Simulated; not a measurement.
# W2O: results and run times by method

The system is a slab of composition W2O. A relaxation of the atoms and part of the cell at the r²SCAN level (3 atoms, 12×12×1 k mesh) needed 84 s, on 1 thread of an AMD EPYC 7R43 (Zen 3). Every run below took under five minutes.

Starting cell: 3 atoms, edges of 3.101, 3.101 and 22.000 Å, angles of 90°, 90° and 120°. Relaxation of the atoms and part of the cell, run with an electronic-structure code. Further output: fields on a grid. Settings: plane waves to 500 eV with PAW; a 12×12×1 k mesh; no spin polarisation. r²SCAN took 84 s on 1 thread of an AMD EPYC 7R43 (Zen 3). Result: no gap.

Another structure of this composition, at the start: 3 atoms, edges of 2.662, 2.662 and 29.637 Å, angles of 90°, 90° and 120°. Relaxation of the atoms and part of the cell, run with an electronic-structure code. Settings: all-electron LAPW; a 15×15×1 k mesh; no spin polarisation. LDA took 4.1 min on 1 thread of an Intel Xeon 6975P-C (Granite Rapids). Result: no gap.

The r²SCAN run was launched with `dft run input.yaml --threads 1 --pin off --max-ram 3584MiB --backend cpu --events-out ev --progress --plain --runs-dir out`.

Each time is the wall time of a single run on a host shared with other jobs, which makes it rough. The program was a development build of December 2026, and later builds may differ in speed. Results belong to these settings; their convergence is not shown here.
